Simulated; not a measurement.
# What PBE and CCSD(T) cost for Si4H9Cl

Si4H9Cl has 14 atoms, and is taken here as neutral and with spin multiplicity 1. A run at the CCSD(T)/def2-TZVPP level (336 basis functions) took 8.0 s, on one NVIDIA H100 GPU and 4 threads of an AMD EPYC 7R13 (Zen 3). Every run below took under a minute.

Neighbour distances: Si–Cl 2.08 Å, Si–Si 2.34 Å, Si–H 1.49 Å. The geometry need not be a minimum. Single points, run with an electronic-structure code. Each one ran with one NVIDIA H100 GPU and 4 threads of an AMD EPYC 7R13 (Zen 3).

| Method | Basis | Energy (hartree) | Correlation energy (hartree) | HOMO–LUMO gap (eV) | Wall time | Notes |
| --- | --- | --- | --- | --- | --- | --- |
| BLYP-D4 | def2-TZVPP (336 functions) | −1623.66651 | – | – | 1.8 s |  |
| PBE-D4 | def2-TZVPP (336 functions) | −1622.88328 | – | – | 1.7 s |  |
| B97M-V | def2-TZVPP (336 functions) | −1623.26389 | – | – | 2.6 s |  |
| r²SCAN-D4 | def2-TZVPP (336 functions) | −1623.53816 | – | – | 2.1 s |  |
| B3LYP-D4 | def2-TZVPP (336 functions) | −1623.80542 | – | – | 1.8 s |  |
| PBE0-D4 | def2-TZVPP (336 functions) | −1623.04302 | – | 6.71 | 1.9 s |  |
| ωB97M-V | def2-TZVPP (336 functions) | −1623.53550 | – | – | 3.1 s |  |
| PBE-QIDH | def2-TZVPP (336 functions) | −1622.60357 | – | – | 4.3 s | 25 frozen orbitals |
| MP2 | def2-QZVPP (620 functions) | −1621.36763 | −0.75080 | – | 5.0 s | 25 frozen orbitals |
| RPA@PBE | def2-TZVPP (336 functions) | −1621.81448 | −1.32750 | – | 3.9 s | 25 frozen orbitals |
| CCSD(T) | def2-TZVPP (336 functions) | −1621.38836 | −0.81977 | – | 8.0 s | 25 frozen orbitals |

No ratio to PBE-D4/def2-TZVPP is drawn for the higher levels, because of different settings or a GPU on a shared host.

Neighbour distances at the start: Si–Cl 2.09 Å, Si–Si 2.23 Å, Si–H 1.47 Å. Geometry optimisations, computed with an electronic-structure code. Settings: def2-SVP (135 functions). Each one ran with 6 threads of an Arm Neoverse N1.

| Method | Energy (hartree) | Dipole (D) | Wall time |
| --- | --- | --- | --- |
| PBE | −1622.29492 | 1.26 | 20 s |
| r²SCAN | −1622.97143 | 1.39 | 41 s |
| HF | −1619.99865 | 1.74 | 20 s |
| B3LYP | −1623.20363 | 1.38 | 32 s |

No ratio to PBE is drawn for r²SCAN or B3LYP, because of possibly different numbers of steps.

The CCSD(T)/def2-TZVPP run was launched with `dft run in.yaml --threads 4 --pin off --events-out ev --progress --plain --max-ram 46080MiB --backend cuda --devices 0, --max-vram 37GiB`.

Times are wall-clock times, each measured once on a shared host, where other jobs can slow it. Other jobs may have used the GPU too. The times of the program are those of a development build of December 2026. Unless noted, its times include a search for a lower state from other starts. The results hold for the settings shown, and need not be converged.
